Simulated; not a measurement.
# What PBE and RPA@PBE cost for NbO3

NbO3 has 4 atoms, and is taken here with a charge of −1 and with spin multiplicity 5, which need not be its ground state. A run at the RPA@PBE/def2-TZVPD level (160 basis functions) finished in 3.8 s, on 4 threads of an Arm Neoverse V1, building on an earlier run. Every run below took under a minute.

Neighbour distances: Nb–O 1.75 to 2.23 Å, O–O 1.33 Å. Single points, computed with an electronic-structure code. Settings: unrestricted; no search from other starts. Hardware for each run: 4 threads of an Arm Neoverse V1.

| Method | Basis | Energy (hartree) | Correlation energy (hartree) | Wall time | Notes |
| --- | --- | --- | --- | --- | --- |
| PBE-D4 | def2-TZVPD (160 functions) | −282.53860 | – | 2.0 s | core potential; started from an earlier run |
| revPBE-D4 | def2-TZVPD (160 functions) | −282.73008 | – | 1.9 s | core potential; started from an earlier run |
| r²SCAN-D4 | def2-TZVPD (160 functions) | −282.65703 | – | 4.9 s | core potential; started from an earlier run |
| HF | STO-3G (42 functions) | −3937.41978 | – | 0.55 s |  |
| HSE06-D4 | def2-TZVPD (160 functions) | −282.46563 | – | 2.8 s | core potential; started from an earlier run |
| PBE0-D4 | def2-TZVPD (160 functions) | −282.47611 | – | 2.8 s | core potential; started from an earlier run |
| ωB97X-V | def2-TZVPD (160 functions) | −282.59177 | – | 18 s | core potential; started from an earlier run |
| RPA@PBE | def2-TZVPD (160 functions) | −282.51312 | −1.55892 | 3.8 s | 3 frozen orbitals; core potential; started from an earlier run |

No ratio to PBE-D4/def2-TZVPD is drawn for the higher levels, because of a start from an earlier run. The highest filled level lies above zero in at least one run, where the extra charge is then held only by the finite basis. ⟨S²⟩ of the unrestricted determinant reaches 6.21, against 6.00 for a pure spin state.

The RPA@PBE/def2-TZVPD run was launched with `dft run in.yaml --threads 4 --pin off --events-out ev --progress --plain --max-ram 3916MiB`.

Times are wall-clock times, each measured once on a host shared with other jobs, which makes it rough. The program was a development build of December 2026, and later builds may differ in speed. The results hold for the settings shown, and need not be converged.
